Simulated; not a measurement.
# H2Br: results and run times by method

H2Br (SMILES [Br-].[H][H]) has 3 atoms, and is taken here with a charge of −1 and with spin multiplicity 1. A run at the CCSD(T)/def2-TZVPPD level (91 basis functions) took 1.1 s, on 2 threads of an Intel Xeon Platinum 8488C (Sapphire Rapids). Every run below took under ten seconds.

Neighbour distances: H–H 0.76 Å. No bond of normal length joins Br and H2, which come within 2.83 Å. Single points, computed with an electronic-structure code. Each run used 2 threads of an Intel Xeon Platinum 8488C (Sapphire Rapids).

| Method | Basis | Energy (hartree) | Correlation energy (hartree) | HOMO–LUMO gap (eV) | Wall time | Notes |
| --- | --- | --- | --- | --- | --- | --- |
| BLYP-D4 | def2-TZVPPD (91 functions) | −2575.43838 | – | – | 0.50 s |  |
| PBE-D4 | def2-TZVPPD (91 functions) | −2575.02047 | – | – | 0.40 s |  |
| B97M-V | def2-TZVPPD (91 functions) | −2574.95039 | – | – | 1.4 s |  |
| r²SCAN-D4 | def2-TZVPPD (91 functions) | −2575.39693 | – | – | 0.70 s |  |
| B3LYP-D4 | def2-TZVPPD (91 functions) | −2575.45538 | – | – | 0.50 s |  |
| PBE0-D4 | def2-TZVPPD (91 functions) | −2575.11187 | – | 5.85 | 0.50 s |  |
| ωB97M-V | def2-TZVPPD (91 functions) | −2575.25921 | – | – | 1.4 s |  |
| B2PLYP | def2-TZVPPD (91 functions) | −2575.02908 | – | – | 0.85 s | 9 frozen orbitals |
| MP2 | def2-QZVPPD (164 functions) | −2574.30891 | −0.63899 | – | 2.0 s | 9 frozen orbitals |
| CCSD(T) | def2-TZVPPD (91 functions) | −2573.96188 | −0.34105 | – | 1.1 s | 9 frozen orbitals |

On like hardware and at like settings, ωB97M-V/def2-TZVPPD took about as long as B97M-V/def2-TZVPPD, and CCSD(T)/def2-TZVPPD about 0.79 times as long. A ratio under one can come from fewer iterations or a quieter host. No ratio to B97M-V/def2-TZVPPD is drawn for the other higher levels, because of different settings or a very short run.

The CCSD(T)/def2-TZVPPD run was launched with `dft run in.yaml --threads 2 --pin off --events-out ev --progress --plain --max-ram 5222MiB`.

Each time is the wall time of a single run on a host shared with other jobs, which makes it rough. The program was a development build of December 2026, and later builds may differ in speed. Unless noted, its times include a search for a lower state from other starts. Results belong to these settings; their convergence is not shown here.
